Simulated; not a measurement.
What PBE and HSE06 cost for Si15C15F

The system is a supercell of composition Si15C15F. A run at the HSE06 level (31 atoms, 1×1×1 shifted k mesh) took 32 s, on one NVIDIA H100 GPU and 2 threads of an AMD EPYC 7R13 (Zen 3), building on an earlier run.

Cell: 31 atoms, edges of 7.586 Å, angles of 109.5°, 10.84 Å³ per atom. Single points with forces, run with an electronic-structure code. Settings: a 1×1×1 shifted k mesh; spin-polarised; total moment held. Hardware for each run: one NVIDIA H100 GPU and 2 threads of an AMD EPYC 7R13 (Zen 3).

Method  Basis                         Gap (eV)  Largest force (eV/Å)  Net moment (μB)  Wall time  Notes
PBE     PAW (an earlier set), 550 eV  none      0.029                 3.00             8.3 s
r²SCAN  PAW (an earlier set), 500 eV  0.37      0.411                 3.00             6.4 s
HSE06   PAW (an earlier set), 420 eV  0.89      0.436                 3.00             32 s       started from an earlier run; also populations, field gradients and analysis of states

No ratio to PBE is drawn for r²SCAN or HSE06, since the runs differ in settings. At one k point in this cell, the results of HSE06 may be off.

Times are wall-clock times, each measured once on a shared host, where other jobs can slow it. Other jobs may have used the GPU too. The times of the program are those of a development build of December 2026. With spin, its times can include a search for a lower state. Gaps lie between the cell's highest filled and lowest empty level on the k mesh. The 1×1×1 mesh is coarse, and a denser one would cost more. The results hold for the settings shown, and need not be converged.
